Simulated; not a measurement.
# C2H7AsSi: results and run times by method

C2H7AsSi (SMILES [SiH3]C1C[AsH]1) has 11 atoms, and is taken here as neutral and with spin multiplicity 1. A run at the CCSD(T)/def2-TZVPP level (250 basis functions) took 3.6 min, on 4 threads of an Arm Neoverse V1. Every run below took under five minutes.

Neighbour distances include: C–As 1.98 to 2.01 Å, Si–C 1.86 Å, C–C 1.48 Å, As–H 1.53 Å. Single points, computed with an electronic-structure code. Each run used 4 threads of an Arm Neoverse V1.

| Method | Basis | Energy (hartree) | Correlation energy (hartree) | HOMO–LUMO gap (eV) | Dipole (D) | Wall time | Notes |
| --- | --- | --- | --- | --- | --- | --- | --- |
| PBE-D4 | def2-TZVPP (250 functions) | −2605.20637 | – | 5.09 | 1.12 | 3.3 s | also forces |
| r²SCAN-D4 | def2-TZVPP (250 functions) | −2605.71627 | – | 5.51 | 1.22 | 7.0 s | also forces |
| PBE0-D4 | def2-TZVPP (250 functions) | −2605.31375 | – | 6.95 | – | 4.3 s |  |
| ωB97M-V | def2-TZVPP (250 functions) | −2605.59972 | – | 10.82 | 1.11 | 17 s | also forces |
| ωB97X-V | def2-TZVPP (250 functions) | −2605.52524 | – | 11.14 | – | 10 s |  |
| B2PLYP | def2-TZVPP (250 functions) | −2605.22735 | – | – | – | 7.5 s | 16 frozen orbitals |
| MP2 | def2-QZVPP (483 functions) | −2604.06230 | −1.05719 | – | – | 35 s | 16 frozen orbitals |
| CCSD(T) | def2-TZVPP (250 functions) | −2603.76367 | −0.81628 | – | – | 3.6 min | 16 frozen orbitals |

On like hardware and at like settings, r²SCAN-D4/def2-TZVPP took about 2.1 times as long as PBE-D4/def2-TZVPP, and ωB97M-V/def2-TZVPP about 5.0 times. No ratio to PBE-D4/def2-TZVPP is drawn for the other higher levels, since the runs differ in settings.

The CCSD(T)/def2-TZVPP run was launched with `dft run in.yaml --threads 4 --pin off --events-out ev --progress --plain --max-ram 10444MiB`.

Each time is the wall time of a single run on a shared host, where other jobs can slow it. The times of the program are those of a development build of December 2026. Unless noted, its times include a search for a lower state from other starts. Results belong to these settings; their convergence is not shown here.
